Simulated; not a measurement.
# How long does CCSD(T) take for CHOTe?

CHOTe (SMILES O=[C][TeH]) has 4 atoms, and is taken here as neutral and with spin multiplicity 2. A run at the CCSD(T)/def2-TZVPP level (126 basis functions) took 74 s, on 2 threads of an Arm Neoverse V2. Every run below took under five minutes.

Neighbour distances: C–Te 2.42 Å, C–O 1.14 Å, Te–H 1.65 Å. Single points, computed with an electronic-structure code. Settings: def2-TZVPP (126 functions); unrestricted; core potential. Hardware for each run: 2 threads of an Arm Neoverse V2.
- PBE-D4: 2.2 s; energy −381.82801 hartree
- r²SCAN-D4: 4.9 s; energy −382.00180 hartree
- B3LYP-D4: 2.6 s; energy −382.05123 hartree
- PBE0-D4: 2.4 s; energy −381.83798 hartree
- ωB97M-V: 11 s; energy −381.89355 hartree
- CCSD(T) (6 frozen orbitals): 74 s; energy −381.16281 hartree, correlation energy −0.83055 hartree

No ratio to PBE-D4 is drawn for the higher levels, because of different settings or searches for a lower state.

The CCSD(T) run was launched with `dft run in.yaml --threads 2 --pin off --events-out ev --progress --plain --max-ram 4352MiB`.

Each time is the wall time of a single run on a host shared with other jobs, which makes it rough. The times of the program are those of a development build of December 2026. Unless noted, its times include a search for a lower state from other starts. The results hold for the settings shown, and need not be converged.
